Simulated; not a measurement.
The cost of calculations on B2H

B2H has 3 atoms, and is taken here with a charge of +1 and with spin multiplicity 1. A run at the CCSDT/def2-SVPD level (48 basis functions) took 2.1 s, on 1 thread of an Arm Neoverse V2. Every run below took under a minute.

Neighbour distances: B–B 1.52 Å, B–H 1.18 Å. Single points, run with an electronic-structure code.

Method   Basis                        Energy (hartree)  Correlation energy (hartree)  Wall time  Hardware                         Notes
PBE      cc-pVTZ (74 functions)       −49.64627         –                             15 s       1 thread, Intel Xeon at 2.5 GHz  unrestricted
revPBE   cc-pVTZ (74 functions)       −49.72837         –                             15 s       1 thread, Intel Xeon at 2.5 GHz  unrestricted
r²SCAN   cc-pVTZ (74 functions)       −49.70341         –                             24 s       1 thread, Intel Xeon at 2.5 GHz  unrestricted; also forces
HF       cc-pVTZ (74 functions)       −49.46928         –                             2.9 s      1 thread, Intel Xeon at 2.5 GHz  unrestricted
B3LYP    cc-pVTZ (74 functions)       −49.75006         –                             9.5 s      1 thread, Intel Xeon at 2.5 GHz  unrestricted
HSE06    cc-pVDZ (33 functions)       −49.64796         –                             2.5 s      1 thread, Arm Neoverse V2        unrestricted
r²SCAN0  cc-pVTZ (74 functions)       −49.70471         –                             20 s       1 thread, Intel Xeon at 2.5 GHz  unrestricted
B2PLYP   cc-pVTZ (74 functions)       −49.68905         –                             9.5 s      1 thread, Intel Xeon at 2.5 GHz  2 frozen orbitals; unrestricted
MP2      6-31++G** (44 functions)     −49.53886         −0.08257                      2.8 s      1 thread, Intel Xeon at 2.5 GHz  2 frozen orbitals; unrestricted
RPA@PBE  cc-pVTZ (74 functions)       −49.70547         −0.24788                      17 s       1 thread, Intel Xeon at 2.5 GHz  2 frozen orbitals; unrestricted
BCCD(T)  x2c-TZVPPall (76 functions)  −49.57227         −0.16654                      1.6 s      1 thread, Intel Xeon at 2.5 GHz  2 frozen orbitals; no search from other starts; density fitting; scalar-relativistic
CCSDT    def2-SVPD (48 functions)     −49.48459         −0.15522                      2.1 s      1 thread, Arm Neoverse V2        2 frozen orbitals; no search from other starts

No ratio to PBE/cc-pVTZ is drawn for the higher levels, because of different hardware or settings or searches for a lower state. ⟨S²⟩ of the unrestricted determinant reaches 1.01, against 0.00 for a pure spin state.

The CCSDT/def2-SVPD run was launched with:
    dft run in.yaml --threads 1 --pin off --events-out ev --progress --plain --max-ram 2393MiB

Times are wall-clock times, each measured once on a shared host, where other jobs can slow it. The program was a development build of December 2026, and later builds may differ in speed. Unless noted, its times include a search for a lower state from other starts. Results belong to these settings; their convergence is not shown here.
